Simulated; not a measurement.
# GaBSiH3OF at 2 levels of theory: results, times and hardware

GaBSiH3OF has 8 atoms, and is taken here as neutral and with spin multiplicity 1. A run at the r²SCAN-D4/def2-SVP level (107 basis functions) finished in 1.0 s, on 2 threads of an Intel Xeon 6975P-C (Granite Rapids). Every run below took under ten seconds.

Neighbour distances include: Ga–F 1.86 Å, Ga–O 2.33 Å, Si–O 1.81 Å, B–Si 1.89 Å. Single points, run with an electronic-structure code. Hardware for each run: 2 threads of an Intel Xeon 6975P-C (Granite Rapids).
- r²SCAN-D4 (def2-SVP, 107 functions; no search from other starts): 1.0 s; energy −2415.49573 hartree, HOMO–LUMO gap 3.61 eV
- HF (STO-3G, 45 functions): 0.64 s; energy −2384.42786 hartree

No ratio is drawn from the two times, since the runs differ in settings.

The r²SCAN-D4/def2-SVP run was launched with `dft run input.yaml --threads 2 --pin off --max-ram 4350MiB --events-out events.jsonl --progress --plain --runs-dir runs`.

Each time is the wall time of a single run on a shared host, where other jobs can slow it. The times of the program are those of a development build of December 2026. Unless noted, its times include a search for a lower state from other starts. The results hold for the settings shown, and need not be converged.
